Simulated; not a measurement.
# Timings for ZnGaSi2H3: HF and r²SCAN

ZnGaSi2H3 has 7 atoms, and is taken here as neutral and with spin multiplicity 1. A run at the r²SCAN-D4/def2-SVP level (114 basis functions) took 1.5 s, on 2 threads of an Intel Xeon 6975P-C (Granite Rapids).

Neighbour distances include: Zn–Ga 2.55 Å, Ga–Si 2.48 to 2.51 Å, Zn–Si 2.63 Å, Si–Si 2.34 Å. Single points, computed with an electronic-structure code. Each one ran with 2 threads of an Intel Xeon 6975P-C (Granite Rapids).

| Method | Basis | Energy (hartree) | HOMO–LUMO gap (eV) | Wall time | Notes |
| --- | --- | --- | --- | --- | --- |
| r²SCAN-D4 | def2-SVP (114 functions) | −4284.16967 | 0.91 | 1.5 s | no search from other starts |
| HF | STO-3G (57 functions) | −4230.95484 | – | 3.6 s |  |

No cost ratio is given, since the runs differ in settings.

The r²SCAN-D4/def2-SVP run was launched with `dft run input.yaml --threads 2 --pin off --max-ram 4350MiB --events-out events.jsonl --progress --plain --runs-dir runs`.

Each time is the wall time of a single run on a shared host, where other jobs can slow it. The times of the program are those of a development build of December 2026. Unless noted, its times include a search for a lower state from other starts. Results belong to these settings; their convergence is not shown here.
